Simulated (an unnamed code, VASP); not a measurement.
The cost of calculations on Tl2BiN3

The system is a crystal of composition Tl2BiN3. A relaxation of cell and atoms at the r²SCAN+rVV10 level (6 atoms, 8×8×4 k mesh) needed 1.7 min in the unnamed code, on 2 threads of an Intel Xeon Platinum 8259CL (Cascade Lake).

Starting cell: 6 atoms, space group P-4m2, edges of 3.356, 3.356 and 8.973 Å, angles of 90°, 16.84 Å³ per atom. Relaxation of cell and atoms, computed with the unnamed code. Settings: plane waves to 500 eV with PAW; an 8×8×4 k mesh; no spin polarisation. r²SCAN+rVV10 took 1.7 min on 2 threads of an Intel Xeon Platinum 8259CL (Cascade Lake). Result: relaxed volume 16.71 Å³/atom, no gap.

The cell is the same as at the start above. Single point with forces and stress, run with VASP 6.6.1. Settings: plane waves to 600 eV with PAW (Bi_d, N, Tl_d); a 6×6×4 k mesh; no spin polarisation; PBEsol. Result: no gap, pressure 0.1 GPa, largest force 0.014 eV/Å.

The r²SCAN+rVV10 run was launched with:
    dft run input.yaml --threads 2 --pin off --max-ram 2211MiB --backend cpu --events-out ev --progress --plain --runs-dir out

Each time is the wall time of a single run on a shared host, where other jobs can slow it. The unnamed code was a development build of December 2026, and later builds may differ in speed. Results belong to these settings; their convergence is not shown here.
